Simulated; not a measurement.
# CH3ClGeSi: results and run times by method

CH3ClGeSi has 7 atoms, and is taken here as neutral and with spin multiplicity 1. A run at the CCSD(T)/def2-SVP level (97 basis functions) took 6.0 s, on 2 threads of an Arm Neoverse V1. Every run below took under ten seconds.

Neighbour distances include: Ge–Cl 2.53 Å, Ge–Si 2.67 Å, Ge–C 2.04 Å, Si–Cl 2.41 Å. Single points, run with an electronic-structure code. Each run used 2 threads of an Arm Neoverse V1.

| Method | Basis | Energy (hartree) | Correlation energy (hartree) | Wall time | Notes |
| --- | --- | --- | --- | --- | --- |
| MP2 | def2-TZVPP (205 functions) | −2864.15044 | −0.71448 | 5.4 s | 20 frozen orbitals |
| CCSD(T) | def2-SVP (97 functions) | −2863.50496 | −0.63673 | 6.0 s | 20 frozen orbitals |

No ratio is drawn from the two times, since the runs differ in settings.

The CCSD(T)/def2-SVP run was launched with `dft run input.yaml --threads 2 --pin off --max-ram 4350MiB --events-out events.jsonl --progress --plain --runs-dir runs`.

Times are wall-clock times, each measured once on a host shared with other jobs, which makes it rough. The times of the program are those of a development build of December 2026. Unless noted, its times include a search for a lower state from other starts. The results hold for the settings shown, and need not be converged.
